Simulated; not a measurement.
# What PBE and CCSD(T) cost for CH2OSi

CH2OSi has 5 atoms, and is taken here as neutral and with spin multiplicity 1. A run at the CCSD(T)/def2-TZVPP level (132 basis functions) finished in 10 s, on 2 threads of an Arm Neoverse V1. Every run below took under a minute.

Neighbour distances: Si–O 1.63 Å, Si–C 1.65 Å, O–H 0.96 Å, C–H 1.08 Å. Single points, computed with an electronic-structure code. Settings: def2-TZVPP (132 functions). Each one ran with 2 threads of an Arm Neoverse V1.
- PBE-D4: 1.1 s; energy −403.69708 hartree
- r²SCAN-D4: 2.3 s; energy −403.88094 hartree
- B3LYP-D4: 1.3 s; energy −403.99540 hartree
- PBE0-D4: 1.2 s; energy −403.71429 hartree, HOMO–LUMO gap 3.21 eV
- ωB97M-V: 4.3 s; energy −403.90797 hartree
- CCSD(T) (7 frozen orbitals): 10 s; energy −403.31653 hartree, correlation energy −0.55821 hartree

With matching settings and hardware, r²SCAN-D4 took about 2.1 times as long as PBE-D4, ωB97M-V about 3.8 times and CCSD(T) about 9.0 times.

The CCSD(T) run was launched with `dft run in.yaml --threads 2 --pin off --events-out ev --progress --plain --max-ram 4352MiB`.

Each time is the wall time of a single run on a shared host, where other jobs can slow it. The times of the program are those of a development build of December 2026. Unless noted, its times include a search for a lower state from other starts. Results belong to these settings; their convergence is not shown here.
